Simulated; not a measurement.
The cost of calculations on C2H3F3Si

C2H3F3Si (SMILES C=C[Si](F)(F)F) has 9 atoms, and is taken here as neutral and with spin multiplicity 1. A run at the CCSD(T)/def2-TZVPP level (239 basis functions) needed 1.9 min, on 4 threads of an Intel Xeon Platinum 8259CL (Cascade Lake). Every run below took under five minutes.

Neighbour distances: Si–F 1.58 Å, Si–C 1.82 Å, C–C 1.33 Å, C–H 1.09 Å. Single points, computed with an electronic-structure code. Each run used 4 threads of an Intel Xeon Platinum 8259CL (Cascade Lake).

Method      Basis                       Energy (hartree)  Correlation energy (hartree)  HOMO–LUMO gap (eV)  Dipole (D)  Wall time  Notes
LDA         def2-TZVPP (239 functions)  −663.62877        –                             5.48                –           1.2 s
revPBE-D4   def2-TZVPP (239 functions)  −667.23559        –                             5.54                –           1.8 s
B97M-V      def2-TZVPP (239 functions)  −667.23671        –                             5.99                –           6.0 s
r²SCAN-D4   def2-TZVPP (239 functions)  −667.22299        –                             5.96                2.52        3.7 s      also forces
HSE06-D4    def2-TZVPP (239 functions)  −666.89052        –                             6.91                –           2.9 s
PBE0-D4     def2-TZVPP (239 functions)  −666.91380        –                             7.71                –           2.7 s
r²SCAN0-D4  def2-TZVPP (239 functions)  −667.17218        –                             7.98                –           4.0 s
PBE-QIDH    def2-TZVPP (239 functions)  −666.78369        –                             –                   –           4.7 s      10 frozen orbitals
MP2         def2-QZVPP (445 functions)  −666.42762        −1.27754                      –                   –           18 s       10 frozen orbitals
RPA@PBE     def2-TZVPP (239 functions)  −666.85807        −1.80735                      –                   –           4.3 s      10 frozen orbitals
CCSD(T)     def2-TZVPP (239 functions)  −666.35795        −1.23561                      –                   –           1.9 min    10 frozen orbitals

At the same numerical settings on the same kind of machine, PBE-QIDH/def2-TZVPP took about 3.8 times as long as LDA/def2-TZVPP, RPA@PBE/def2-TZVPP about 3.4 times and CCSD(T)/def2-TZVPP about 90 times. No ratio to LDA/def2-TZVPP is drawn for r²SCAN-D4/def2-TZVPP or MP2/def2-QZVPP, since the runs differ in settings.

The CCSD(T)/def2-TZVPP run was launched with:
    dft run in.yaml --threads 4 --pin off --events-out ev --progress --plain --max-ram 10444MiB

Each time is the wall time of a single run on a shared host, where other jobs can slow it. The program was a development build of December 2026, and later builds may differ in speed. Unless noted, its times include a search for a lower state from other starts. Results belong to these settings; their convergence is not shown here.
